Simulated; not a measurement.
# How long does MP2 take for CH6N2V?

CH6N2V has 10 atoms, and is taken here as neutral and with spin multiplicity 2. A run at the MP2/def2-QZVPP level (444 basis functions) took 41 s, on one NVIDIA H100 GPU and 1 thread of an AMD EPYC 7R13 (Zen 3).

Neighbour distances: V–N 1.61 to 1.84 Å, V–C 2.05 Å, N–H 1.02 Å, C–H 1.10 to 1.11 Å. Single points, computed with an electronic-structure code. Settings: unrestricted. Each run used one NVIDIA H100 GPU and 1 thread of an AMD EPYC 7R13 (Zen 3).

| Method | Basis | Energy (hartree) | Correlation energy (hartree) | Wall time | Notes |
| --- | --- | --- | --- | --- | --- |
| PBE | def2-TZVP (174 functions) | −1094.89230 | – | 3.7 s |  |
| r²SCAN | def2-TZVP (174 functions) | −1095.18135 | – | 11 s |  |
| B3LYP | def2-TZVP (174 functions) | −1095.30780 | – | 10 s |  |
| PBE0 | def2-TZVP (174 functions) | −1094.88469 | – | 10 s |  |
| ωB97M-V | def2-TZVP (174 functions) | −1095.12854 | – | 15 s |  |
| B2PLYP | def2-TZVP (174 functions) | −1094.88939 | – | 14 s | 12 frozen orbitals |
| MP2 | def2-QZVPP (444 functions) | −1093.97007 | −0.79821 | 41 s | 12 frozen orbitals |

No ratio to PBE/def2-TZVP is drawn for the higher levels, because of different settings or searches for a lower state. ⟨S²⟩ of the unrestricted determinant reaches 1.50, against 0.75 for a pure spin state.

The MP2/def2-QZVPP run was launched with `dft run in.yaml --threads 1 --pin off --events-out ev --progress --plain --max-ram 24576MiB --backend cuda --devices 0, --max-vram 18GiB`.

Each time is the wall time of a single run on a shared host, where other jobs can slow it. Other jobs may have used the GPU too. The times of the program are those of a development build of December 2026. Unless noted, its times include a search for a lower state from other starts. Results belong to these settings; their convergence is not shown here.
